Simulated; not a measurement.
# AlBSiNH6 at 2 levels of theory: results, times and hardware

AlBSiNH6 has 10 atoms, and is taken here with a charge of +1 and with spin multiplicity 1. A run at the r²SCAN-D4/def2-SVP level (94 basis functions) needed 0.72 s, on 2 threads of an Intel Xeon 6975P-C (Granite Rapids). Every run below took under ten seconds.

Neighbour distances include: Al–Si 2.48 Å, Al–N 1.77 Å, B–Si 1.97 Å, Al–B 2.20 Å. No bond of normal length joins AlBSiNH4, H and H, which come within 0.83 Å. Single points, run with an electronic-structure code. Hardware for each run: 2 threads of an Intel Xeon 6975P-C (Granite Rapids).
- r²SCAN-D4 (def2-SVP, 94 functions; no search from other starts): 0.72 s; energy −614.44446 hartree, HOMO–LUMO gap 2.03 eV
- HF (STO-3G, 34 functions): 0.12 s; energy −605.97067 hartree

No cost ratio is given, since the runs differ in settings.

The r²SCAN-D4/def2-SVP run was launched with `dft run input.yaml --threads 2 --pin off --max-ram 4350MiB --events-out events.jsonl --progress --plain --runs-dir runs`.

Times are wall-clock times, each measured once on a shared host, where other jobs can slow it. The program was a development build of December 2026, and later builds may differ in speed. Unless noted, its times include a search for a lower state from other starts. The results hold for the settings shown, and need not be converged.
